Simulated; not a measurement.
How long does HSE06 take for Sr31O33?

The system is a supercell of composition Sr31O33 with a charge of +3 per cell. A run at the HSE06 level (64 atoms, 1×1×1 shifted k mesh) took 4.0 min, on one NVIDIA GB300 GPU and 8 threads of an Arm Neoverse V2.

Cell: 64 atoms, edges of 10.245 Å, angles of 90°, 16.80 Å³ per atom. Single point with forces, populations and analysis of states, computed with an electronic-structure code. Settings: plane waves to 420 eV with PAW; a 1×1×1 shifted k mesh; spin-polarised; symmetry off; total moment held. HSE06 took 4.0 min on one NVIDIA GB300 GPU and 8 threads of an Arm Neoverse V2. Result: gap 0.26 eV, largest force 1.163 eV/Å, net moment 1.00 μB.

At one k point in this cell, the results of HSE06 may be off. The forces show that the atoms are well away from equilibrium.

Starting cell: 64 atoms, edges of 10.245 Å, angles of 90°, 16.80 Å³ per atom. Its atoms' positions may differ from those above. Relaxation of the atoms, computed with an electronic-structure code. Further output: populations. Settings: plane waves to 420 eV with PAW; a 1×1×1 shifted k mesh; spin-polarised; symmetry off. PBEsol took 44 s on one NVIDIA GB300 GPU and 8 threads of an Arm Neoverse V2. Result: no gap, net moment 5.00 μB.

The HSE06 run was launched with:
    dft run in.yaml --threads 8 --pin off --max-ram 118750MiB --runs-dir r --events-out ev --progress --plain --backend cuda --devices 0,

Each time is the wall time of a single run on a host shared with other jobs, which makes it rough. Other jobs may have used the GPU too. The program was a development build of December 2026, and later builds may differ in speed. With spin, its times can include a search for a lower state. Gaps lie between the cell's highest filled and lowest empty level on the k mesh. The 1×1×1 mesh is coarse, and a denser one would cost more. Some runs may not have reached the lowest state. Results belong to these settings; their convergence is not shown here.
